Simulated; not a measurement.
# TiZn16Sn15P32 at 2 levels of theory: results, times and hardware

The system is a supercell of composition TiZn16Sn15P32 with a charge of +1 per cell. A run at the HSE06 level (64 atoms, 1×1×1 shifted k mesh) needed 61 s, on one NVIDIA GB200 GPU and 8 threads of an Arm Neoverse V2. Every run below took under five minutes.

Cell: 64 atoms, edges of 11.244, 11.244 and 11.281 Å, angles of 90°, 22.28 Å³ per atom. Single point with forces, populations and analysis of states, run with an electronic-structure code. Settings: plane waves to 420 eV with PAW; a 1×1×1 shifted k mesh; spin-polarised; symmetry off. HSE06 took 61 s on one NVIDIA GB200 GPU and 8 threads of an Arm Neoverse V2. Result: largest force 0.396 eV/Å.

At one k point in this cell, the results of HSE06 may be off.

Starting cell: 64 atoms, edges of 11.244, 11.244 and 11.281 Å, angles of 90°, 22.28 Å³ per atom. Its atoms' positions may differ from those above. Relaxation of the atoms, run with an electronic-structure code. Further output: populations. Settings: plane waves to 420 eV with PAW; a 1×1×1 shifted k mesh; spin-polarised; symmetry off. PBEsol took 8.8 s on one NVIDIA GB200 GPU and 8 threads of an Arm Neoverse V2. Result: gap 0.03 eV, net moment 0.72 μB.

The HSE06 run was launched with `dft run in.yaml --threads 8 --pin off --max-ram 118750MiB --runs-dir r --events-out ev --progress --plain --backend cuda --devices 0, --max-vram 170GiB`.

Times are wall-clock times, each measured once on a shared host, where other jobs can slow it. Other jobs may have used the GPU too. The times of the program are those of a development build of December 2026. With spin, its times can include a search for a lower state. Gaps lie between the cell's highest filled and lowest empty level on the k mesh. The results hold for the settings shown, and need not be converged.
